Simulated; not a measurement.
# The cost of calculations on InAlSiNH6F

InAlSiNH6F (SMILES [F][AlH][N]([SiH3])[InH2]) has 11 atoms, and is taken here as neutral and with spin multiplicity 1. A run at the CCSD(T)/def2-TZVPP level (280 basis functions) needed 5.4 min, on 4 threads of an Arm Neoverse V1. Every run below took under ten minutes.

Neighbour distances include: In–N 2.07 Å, Al–F 1.65 Å, Si–N 1.73 Å, Al–N 1.77 Å. Single points, computed with an electronic-structure code. Settings: core potential. Each run used 4 threads of an Arm Neoverse V1.

| Method | Basis | Energy (hartree) | Correlation energy (hartree) | HOMO–LUMO gap (eV) | Dipole (D) | Wall time | Notes |
| --- | --- | --- | --- | --- | --- | --- | --- |
| LDA | def2-TZVPP (280 functions) | −876.80355 | – | 3.89 | – | 1.8 s |  |
| BLYP-D4 | def2-TZVPP (280 functions) | −880.40533 | – | 3.93 | – | 3.5 s |  |
| B97M-V | def2-TZVPP (280 functions) | −880.29530 | – | 4.33 | – | 13 s |  |
| r²SCAN-D4 | def2-TZVPP (280 functions) | −880.41087 | – | 4.55 | 2.75 | 8.0 s | also forces |
| HSE06-D4 | def2-TZVPP (280 functions) | −880.04360 | – | 5.19 | – | 5.5 s |  |
| PBE0-D4 | def2-TZVPP (280 functions) | −880.06557 | – | 5.94 | – | 4.7 s |  |
| ωB97X-V | def2-TZVPP (280 functions) | −880.30783 | – | 10.03 | – | 13 s |  |
| PBE-QIDH | def2-TZVPP (280 functions) | −879.66822 | – | – | – | 9.0 s | 16 frozen orbitals |
| MP2 | def2-QZVPP (516 functions) | −878.88539 | −1.20381 | – | – | 30 s | 16 frozen orbitals |
| RPA@PBE | def2-TZVPP (280 functions) | −879.11103 | −1.53720 | – | – | 8.5 s | 16 frozen orbitals |
| CCSD(T) | def2-TZVPP (280 functions) | −878.68085 | −1.02558 | – | – | 5.4 min | 16 frozen orbitals |

At the same numerical settings on the same kind of machine, PBE-QIDH/def2-TZVPP took about 5.0 times as long as LDA/def2-TZVPP, RPA@PBE/def2-TZVPP about 4.7 times and CCSD(T)/def2-TZVPP about 180 times. No ratio to LDA/def2-TZVPP is drawn for r²SCAN-D4/def2-TZVPP or MP2/def2-QZVPP, since the runs differ in settings.

The CCSD(T)/def2-TZVPP run was launched with `dft run in.yaml --threads 4 --pin off --events-out ev --progress --plain --max-ram 10444MiB`.

Each time is the wall time of a single run on a host shared with other jobs, which makes it rough. The times of the program are those of a development build of December 2026. Unless noted, its times include a search for a lower state from other starts. Results belong to these settings; their convergence is not shown here.
